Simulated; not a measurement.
# What HF and r²SCAN cost for C2H3BSn

C2H3BSn has 7 atoms, and is taken here as neutral and with spin multiplicity 1. A run at the r²SCAN-D4/def2-SVP level (83 basis functions) needed 1.4 s, on 2 threads of an Arm Neoverse V2. Every run below took under ten seconds.

Neighbour distances include: Sn–C 2.16 to 2.17 Å, C–C 1.62 Å, B–C 1.50 Å, C–H 1.08 Å. Single points, run with an electronic-structure code. Hardware for each run: 2 threads of an Arm Neoverse V2.
- r²SCAN-D4 (def2-SVP, 83 functions; no search from other starts; core potential): 1.4 s; energy −317.01806 hartree
- HF (STO-3G, 45 functions): 0.30 s; energy −6064.11432 hartree

No ratio is drawn from the two times, since the runs differ in settings.

The r²SCAN-D4/def2-SVP run was launched with `dft run input.yaml --threads 2 --pin off --max-ram 4350MiB --events-out events.jsonl --progress --plain --runs-dir runs`.

Times are wall-clock times, each measured once on a host shared with other jobs, which makes it rough. The program was a development build of December 2026, and later builds may differ in speed. Unless noted, its times include a search for a lower state from other starts. Results belong to these settings; their convergence is not shown here.
